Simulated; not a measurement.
# What r²SCAN and CCSD(T) cost for C5H8Si2

C5H8Si2 (SMILES C#C[SiH2]C#C[SiH2]C) has 15 atoms, and is taken here as neutral and with spin multiplicity 1. A run at the CCSD(T)/def2-SVP level (146 basis functions) took 23 s, on 4 threads of an Arm Neoverse V1. Every run below took under a minute.

Neighbour distances: Si–C 1.83 to 1.87 Å, C–C 1.22 Å, Si–H 1.49 Å, C–H 1.08 to 1.10 Å. Single points, run with an electronic-structure code. Hardware for each run: 4 threads of an Arm Neoverse V1.
- MP2 (def2-TZVPP, 351 functions; 15 frozen orbitals): 10 s; energy −772.89629 hartree, correlation energy −1.01427 hartree
- CCSD(T) (def2-SVP, 146 functions; 15 frozen orbitals): 23 s; energy −772.38998 hartree, correlation energy −0.93411 hartree

No ratio is drawn from the two times, since the runs differ in settings.

Another geometry was used too. Neighbour distances: Si–C 1.85 to 1.90 Å, C–C 1.20 to 1.21 Å, Si–H 1.47 Å, C–H 1.05 to 1.09 Å. Single point, run with an electronic-structure code. Settings: def2-SVP (146 functions); no search from other starts. r²SCAN-D4 took 1.8 s on 4 threads of an Arm Neoverse V1. Result: energy −773.72220 hartree.

The CCSD(T)/def2-SVP run was launched with `dft run input.yaml --threads 4 --pin off --max-ram 7830MiB --events-out events.jsonl --progress --plain --runs-dir runs`.

Times are wall-clock times, each measured once on a host shared with other jobs, which makes it rough. The program was a development build of December 2026, and later builds may differ in speed. Unless noted, its times include a search for a lower state from other starts. Results belong to these settings; their convergence is not shown here.
